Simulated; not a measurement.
# The cost of calculations on NiAl

NiAl has 2 atoms, and is taken here with a charge of +1 and with spin multiplicity 1. A run at the PBE0-D4/def2-SVP level (49 basis functions) finished in 0.85 s, on 2 threads of an Intel Xeon Platinum 8375C (Ice Lake). Every run below took under ten seconds.

Neighbour distances: Ni–Al 2.12 Å. Single points, computed with an electronic-structure code. Each one ran with 2 threads of an Intel Xeon Platinum 8375C (Ice Lake).

| Method | Basis | Energy (hartree) | Wall time | Notes |
| --- | --- | --- | --- | --- |
| LDA | def2-TZVPP | −1746.78156 | 3.0 s |  |
| PBE-D4 | def2-TZVPP | −1750.11322 | 4.5 s |  |
| r²SCAN-D4 | def2-TZVPP | −1750.41532 | 7.9 s |  |
| B3LYP-D4 | def2-TZVPP | −1750.52734 | 1.7 s |  |
| PBE0-D4 | def2-SVP (49 functions) | −1749.76204 | 0.85 s |  |
| ωB97M-V | def2-TZVPP | −1750.35925 | 3.7 s |  |
| B2PLYP | def2-TZVPP | −1750.21140 | 3.6 s | 10 frozen orbitals |

At the same numerical settings on the same kind of machine, r²SCAN-D4/def2-TZVPP took about 1.8 times as long as PBE-D4/def2-TZVPP, ωB97M-V/def2-TZVPP about 0.83 times and B2PLYP/def2-TZVPP about 0.81 times. A ratio under one can come from fewer iterations or a quieter host. No ratio to PBE-D4/def2-TZVPP is drawn for PBE0-D4/def2-SVP, since the runs differ in settings.

The PBE0-D4/def2-SVP run was launched with `dft run input.yaml --threads 2 --pin off --max-ram 5120MiB --backend cpu --events-out ev --progress --plain --runs-dir out`.

Each time is the wall time of a single run on a host shared with other jobs, which makes it rough. The program was a development build of December 2026, and later builds may differ in speed. Unless noted, its times include a search for a lower state from other starts. The results hold for the settings shown, and need not be converged.
